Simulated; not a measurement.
# The cost of calculations on C3H5FO3S

C3H5FO3S (SMILES CC1(F)COS(=O)O1) has 13 atoms, and is taken here as neutral and with spin multiplicity 1. A run at the CCSD(T)/def2-SVP level (141 basis functions) needed 42 s, on 4 threads of an Arm Neoverse V1. Every run below took under a minute.

Neighbour distances include: S–O 1.46 to 1.72 Å, C–F 1.38 Å, C–O 1.40 to 1.42 Å, C–C 1.51 to 1.53 Å. Single points, run with an electronic-structure code. Hardware for each run: 4 threads of an Arm Neoverse V1.

| Method | Basis | Energy (hartree) | Correlation energy (hartree) | Wall time | Notes |
| --- | --- | --- | --- | --- | --- |
| MP2 | def2-TZVPP (329 functions) | −839.86969 | −1.64169 | 11 s | 12 frozen orbitals |
| CCSD(T) | def2-SVP (141 functions) | −838.88553 | −1.37149 | 42 s | 12 frozen orbitals |

No cost ratio is given, since the runs differ in settings.

Another geometry was used too. Neighbour distances include: S–O 1.42 to 1.71 Å, C–F 1.40 Å, C–O 1.36 to 1.39 Å, C–C 1.52 to 1.55 Å. Single point, computed with an electronic-structure code. Settings: def2-SVP (141 functions); no search from other starts. r²SCAN-D4 took 2.2 s on 4 threads of an Arm Neoverse V1. Result: energy −840.27545 hartree.

The CCSD(T)/def2-SVP run was launched with `dft run input.yaml --threads 4 --pin off --max-ram 7830MiB --events-out events.jsonl --progress --plain --runs-dir runs`.

Each time is the wall time of a single run on a host shared with other jobs, which makes it rough. The times of the program are those of a development build of December 2026. Unless noted, its times include a search for a lower state from other starts. The results hold for the settings shown, and need not be converged.
